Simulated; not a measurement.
# Ga35AlN36: results and run times by method

The system is a supercell of composition Ga35AlN36 with a charge of −1 per cell. A run at the HSE06 level (72 atoms, 1×1×1 shifted k mesh) took 58 s, on one NVIDIA H100 GPU and 4 threads of an AMD EPYC 7R13 (Zen 3), building on an earlier run.

Cell: 72 atoms, edges of 9.656, 9.656 and 10.487 Å, angles of 90°, 90° and 120°, 11.76 Å³ per atom. Single points with forces, computed with an electronic-structure code. Settings: spin-polarised; total moment held. Each run used one NVIDIA H100 GPU and 4 threads of an AMD EPYC 7R13 (Zen 3).

| Method | Basis | k mesh | Gap (eV) | Largest force (eV/Å) | Net moment (μB) | Wall time | Notes |
| --- | --- | --- | --- | --- | --- | --- | --- |
| PBE | PAW (an earlier set), 420 eV | 2×2×2 shifted | none | 0.048 | 1.00 | 19 s | started from an earlier run; also populations, field gradients and analysis of states |
| r²SCAN | PAW (an earlier set), 500 eV | 2×2×2 shifted | none | 0.100 | 1.00 | 8.2 s |  |
| HSE06 | PAW (an earlier set), 420 eV | 1×1×1 shifted | 0.32 | 0.112 | 1.00 | 58 s | started from an earlier run; also populations, field gradients and analysis of states |

No ratio to PBE is drawn for r²SCAN or HSE06, since the runs differ in settings. At one k point in this cell, the results of HSE06 may be off.

Each time is the wall time of a single run on a shared host, where other jobs can slow it. Other jobs may have used the GPU too. The times of the program are those of a development build of December 2026. With spin, its times can include a search for a lower state. Gaps lie between the cell's highest filled and lowest empty level on the k mesh. The 1×1×1 mesh is coarse, and a denser one would cost more. Results belong to these settings; their convergence is not shown here.
